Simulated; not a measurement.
# AlHOF3 at 2 levels of theory: results, times and hardware

AlHOF3 has 6 atoms, and is taken here as neutral and with spin multiplicity 2. A geometry optimisation at the B3LYP/def2-SVP level (79 basis functions) needed 55 s, on 2 threads of an Arm Neoverse V2. Every run below took under a minute.

Neighbour distances at the start: Al–F 1.67 Å, O–F 1.34 Å, O–H 0.98 Å. No bond of normal length joins AlF2 and HOF, which come within 2.88 Å. Geometry optimisation, run with an electronic-structure code. Settings: def2-SVP (79 functions); unrestricted. B3LYP took 55 s on 2 threads of an Arm Neoverse V2. Result: energy −617.59171 hartree, dipole 3.30 D.

Neighbour distances at the start: Al–F 1.68 Å, O–F 1.35 Å, O–H 0.99 Å. No bond of normal length joins AlF2 and HOF, which come within 2.88 Å. Geometry optimisation, run with an electronic-structure code. Settings: def2-SVP (79 functions); unrestricted. PBE took 42 s on 2 threads of an Arm Neoverse V1. Result: energy −617.07575 hartree, dipole 3.04 D.

The B3LYP run was launched with `dft run input.yaml --threads 2 --pin off --max-ram 3072MiB --backend cpu --events-out ev --progress --plain --runs-dir out`.

Times are wall-clock times, each measured once on a host shared with other jobs, which makes it rough. The times of the program are those of a development build of December 2026. Unless noted, its times include a search for a lower state from other starts. The results hold for the settings shown, and need not be converged.
